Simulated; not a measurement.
# Ga96N95Cl: results and run times by method

The system is a supercell of composition Ga96N95Cl with a charge of +2 per cell. A run at the HSE06 level (192 atoms, 1×1×1 shifted k mesh) needed 3.8 min, on one NVIDIA GB200 GPU and 8 threads of an Arm Neoverse V2. Every run below took under five minutes.

Cell: 192 atoms, edges of 12.731, 16.538 and 10.371 Å, angles of 90°, 11.37 Å³ per atom. Single point with forces, populations and analysis of states, run with an electronic-structure code. Settings: plane waves to 420 eV with PAW; a 1×1×1 shifted k mesh; no spin polarisation; symmetry off. HSE06 took 3.8 min on one NVIDIA GB200 GPU and 8 threads of an Arm Neoverse V2. Result: gap 3.94 eV, largest force 0.107 eV/Å.

Another structure of this composition, at the start: 192 atoms, edges of 12.874, 12.874 and 15.731 Å, angles of 90°, 90° and 120°, 11.76 Å³ per atom. Relaxation of the atoms, computed with an electronic-structure code. Settings: plane waves to 420 eV with PAW (an earlier set); a 1×1×1 k mesh; no spin polarisation. PBE took 14 s on one NVIDIA H100 GPU and 4 threads of an AMD EPYC 7R13 (Zen 3). Result: gap 1.66 eV.

The HSE06 run was launched with `dft run in.yaml --threads 8 --pin off --max-ram 118750MiB --runs-dir r --events-out ev --progress --plain --backend cuda --devices 0, --max-vram 170GiB`.

Each time is the wall time of a single run on a host shared with other jobs, which makes it rough. Other jobs may have used the GPU too. The times of the program are those of a development build of December 2026. Gaps lie between the cell's highest filled and lowest empty level on the k mesh. The results hold for the settings shown, and need not be converged.
